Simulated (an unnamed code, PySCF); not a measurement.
CH2BN3 at 2 levels of theory: results, times and hardware

CH2BN3 has 7 atoms, and is taken here as neutral and with spin multiplicity 3, which need not be its ground state. A run at the PBE0-D3(BJ)/def2-TZVPD level (203 basis functions) needed 16 s in the unnamed code, on 2 threads of an Arm Neoverse V2.

Neighbour distances include: N–N 1.71 Å, C–N 1.39 Å, B–N 1.37 to 1.45 Å, B–C 1.98 Å. Single point with forces, computed with the unnamed code. Settings: def2-TZVPD (203 functions); unrestricted. PBE0-D3(BJ) took 16 s on 2 threads of an Arm Neoverse V2. Result: energy −228.03240 hartree, dipole 4.67 D.

Neighbour distances include: N–N 1.71 Å, C–N 1.39 Å, B–N 1.37 to 1.45 Å, B–C 1.98 Å. Single point, computed with PySCF 2.14.0. Settings: 6-31G* (74 functions); unrestricted; MP2 (5 frozen orbitals). Result: energy −227.47548 hartree, correlation energy −0.60576 hartree.

⟨S²⟩ of the unrestricted determinant reaches 2.15, against 2.00 for a pure spin state.

The PBE0-D3(BJ)/def2-TZVPD run was launched with:
    dft run in.yaml --threads 2 --pin off --events-out ev --progress --plain --max-ram 4352MiB

Each time is the wall time of a single run on a host shared with other jobs, which makes it rough. The times of the unnamed code are those of a development build of December 2026. Unless noted, its times include a search for a lower state from other starts. Results belong to these settings; their convergence is not shown here.
